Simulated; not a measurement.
What PBE and MP2 cost for C10H10F4O2

C10H10F4O2 (SMILES COc1ccc(C(F)(F)C(F)(F)OC)cc1) has 26 atoms, and is taken here as neutral and with spin multiplicity 1. A run at the MP2/def2-SVP level (274 basis functions) needed 13 s, on 4 threads of an Arm Neoverse V2, building on an earlier run.

Neighbour distances: C–F 1.37 to 1.38 Å, C–O 1.35 to 1.43 Å, C–C 1.39 to 1.56 Å, C–H 1.10 to 1.11 Å. Single points, computed with an electronic-structure code. Settings: no search from other starts. Hardware for each run: 4 threads of an Arm Neoverse V2.

Method     Basis                      Energy (hartree)  Correlation energy (hartree)  HOMO–LUMO gap (eV)  Dipole (D)  Wall time  Notes
PBE-D4     def2-TZVP (556 functions)  −936.28050        –                             4.23                4.26        17 s       started from an earlier run; also forces
r²SCAN-D4  def2-TZVP (556 functions)  −936.83490        –                             4.58                –           25 s       started from an earlier run
HF         6-31G (164 functions)      −931.63348        –                             12.24               –           2.7 s
B3LYP-D4   6-31G (164 functions)      −936.68346        –                             5.94                –           5.5 s
HSE06-D4   cc-pVDZ (274 functions)    −935.94416        –                             –                   4.21        13 s       also forces
PBE0-D4    def2-TZVP (556 functions)  −936.30361        –                             6.17                4.37        56 s       started from an earlier run; also forces
MP2        def2-SVP (274 functions)   −933.66840        −2.41710                      –                   –           13 s       16 frozen orbitals; started from an earlier run

With matching settings and hardware, B3LYP-D4/6-31G took about 2.0 times as long as HF/6-31G. No ratio to HF/6-31G is drawn for HSE06-D4/cc-pVDZ, PBE0-D4/def2-TZVP or MP2/def2-SVP, since the runs differ in settings.

The MP2/def2-SVP run was launched with:
    dft run in.yaml --threads 4 --pin off --events-out ev --progress --plain --max-ram 6963MiB

Times are wall-clock times, each measured once on a host shared with other jobs, which makes it rough. The times of the program are those of a development build of December 2026. Results belong to these settings; their convergence is not shown here.
